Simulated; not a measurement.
# Timings for CH5B2Si: PBE, CCSD(T) and more

CH5B2Si has 9 atoms, and is taken here with a charge of +1 and with spin multiplicity 1. A run at the CCSD(T)/def2-TZVPP level (205 basis functions) needed 56 s, on 2 threads of an Arm Neoverse V1.

Neighbour distances include: Si–C 1.90 Å, B–Si 1.94 to 2.07 Å, B–C 1.52 Å, B–B 1.71 Å. Single points, computed with an electronic-structure code. Settings: def2-TZVPP (205 functions). Each run used 2 threads of an Arm Neoverse V1.
- PBE-D4: 2.7 s; energy −379.70470 hartree
- r²SCAN-D4: 5.5 s; energy −379.90014 hartree
- B3LYP-D4: 3.7 s; energy −380.02194 hartree
- PBE0-D4: 3.4 s; energy −379.74450 hartree, HOMO–LUMO gap 5.45 eV
- ωB97M-V: 12 s; energy −379.90924 hartree
- CCSD(T) (8 frozen orbitals): 56 s; energy −379.29777 hartree, correlation energy −0.54337 hartree

On like hardware and at like settings, r²SCAN-D4 took about 2.0 times as long as PBE-D4, ωB97M-V about 4.2 times and CCSD(T) about 20 times.

The CCSD(T) run was launched with `dft run in.yaml --threads 2 --pin off --events-out ev --progress --plain --max-ram 4352MiB`.

Times are wall-clock times, each measured once on a host shared with other jobs, which makes it rough. The times of the program are those of a development build of December 2026. Unless noted, its times include a search for a lower state from other starts. The results hold for the settings shown, and need not be converged.
